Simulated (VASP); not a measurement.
# ErSe: results and run times by method

The system is a crystal of composition ErSe. A run at the r²SCAN level (2 atoms, 10×10×10 k mesh) needed 12 min in VASP, with 1 MPI rank on an AMD EPYC (Zen 5).

Cell: 2 atoms, space group Pm-3m, edges of 3.608 Å, angles of 90°, 23.49 Å³ per atom. Single points with populations, run with VASP 6.6.1. Settings: spin-polarised. Each run used 1 MPI rank on an AMD EPYC (Zen 5).

| Method | Basis | k mesh | Gap (eV) | Pressure (GPa) | Net moment (μB) | Wall time |
| --- | --- | --- | --- | --- | --- | --- |
| PBE | PAW (Er, Se), 600 eV | 6×6×6 | none | −0.2 | 2.27 | 74 s |
| r²SCAN | PAW (Er, Se), 800 eV | 10×10×10 | none | −2.1 | 2.23 | 12 min |

No ratio is drawn from the two times, since the runs differ in settings. The time of r²SCAN includes a first step with PBE, which took 4.1 min.

Each step of the r²SCAN run was launched with `mpirun -np 1 vasp_std > vasp.out`.

Times are wall-clock times, each measured once on a host shared with other jobs, which makes it rough. Some runs may not have reached the lowest state. Results belong to these settings; their convergence is not shown here.
